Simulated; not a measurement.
# What HF and r²SCAN cost for C5H7NO3

C5H7NO3 (SMILES COC(=O)OCCC#N) has 16 atoms, and is taken here as neutral and with spin multiplicity 1. A run at the r²SCAN-D4/def2-SVP level (161 basis functions) finished in 2.3 s, on 4 threads of an Arm Neoverse V1. Every run below took under ten seconds.

Neighbour distances: C–O 1.20 to 1.42 Å, C–N 1.14 Å, C–C 1.44 to 1.53 Å, C–H 1.09 to 1.10 Å. Single points, run with an electronic-structure code. Each one ran with 4 threads of an Arm Neoverse V1.

| Method | Basis | Energy (hartree) | Wall time | Notes |
| --- | --- | --- | --- | --- |
| r²SCAN-D4 | def2-SVP (161 functions) | −474.55067 | 2.3 s | no search from other starts |
| HF | STO-3G (52 functions) | −466.35438 | 0.28 s |  |

No ratio is drawn from the two times, since the runs differ in settings.

The r²SCAN-D4/def2-SVP run was launched with `dft run input.yaml --threads 4 --pin off --max-ram 7830MiB --events-out events.jsonl --progress --plain --runs-dir runs`.

Each time is the wall time of a single run on a shared host, where other jobs can slow it. The times of the program are those of a development build of December 2026. Unless noted, its times include a search for a lower state from other starts. Results belong to these settings; their convergence is not shown here.
